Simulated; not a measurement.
The cost of calculations on C3H4F2O

C3H4F2O (SMILES C=C(O)C(F)F) has 10 atoms, and is taken here as neutral and with spin multiplicity 1. A run at the CCSD(T)/def2-TZVPP level (242 basis functions) took 3.4 min, on 4 threads of an Arm Neoverse V1. Every run below took under five minutes.

Neighbour distances include: C–F 1.36 to 1.37 Å, C–O 1.35 Å, C–C 1.33 to 1.50 Å, O–H 0.96 Å. Single points, computed with an electronic-structure code. Each run used 4 threads of an Arm Neoverse V1.

Method     Basis                       Energy (hartree)  Correlation energy (hartree)  HOMO–LUMO gap (eV)  Dipole (D)  Wall time  Notes
PBE-D4     def2-TZVPP (242 functions)  −391.36940        –                             4.97                0.89        2.1 s      also forces
r²SCAN-D4  def2-TZVPP (242 functions)  −391.59429        –                             5.42                0.97        4.3 s      also forces
PBE0-D4    def2-TZVPP (242 functions)  −391.37506        –                             7.24                –           2.5 s
ωB97M-V    def2-TZVPP (242 functions)  −391.66157        –                             11.67               1.11        9.5 s      also forces
ωB97X-V    def2-TZVPP (242 functions)  −391.65282        –                             11.86               –           6.5 s
B2PLYP     def2-TZVPP (242 functions)  −391.52120        –                             –                   –           4.7 s      6 frozen orbitals
MP2        def2-QZVPP (462 functions)  −391.14655        −1.31520                      –                   –           22 s       6 frozen orbitals
CCSD(T)    def2-TZVPP (242 functions)  −391.09820        −1.28405                      –                   –           3.4 min    6 frozen orbitals

At the same numerical settings on the same kind of machine, r²SCAN-D4/def2-TZVPP took about 2.0 times as long as PBE-D4/def2-TZVPP, and ωB97M-V/def2-TZVPP about 4.5 times. No ratio to PBE-D4/def2-TZVPP is drawn for the other higher levels, since the runs differ in settings.

The CCSD(T)/def2-TZVPP run was launched with:
    dft run in.yaml --threads 4 --pin off --events-out ev --progress --plain --max-ram 10444MiB

Each time is the wall time of a single run on a host shared with other jobs, which makes it rough. The times of the program are those of a development build of December 2026. Unless noted, its times include a search for a lower state from other starts. Results belong to these settings; their convergence is not shown here.
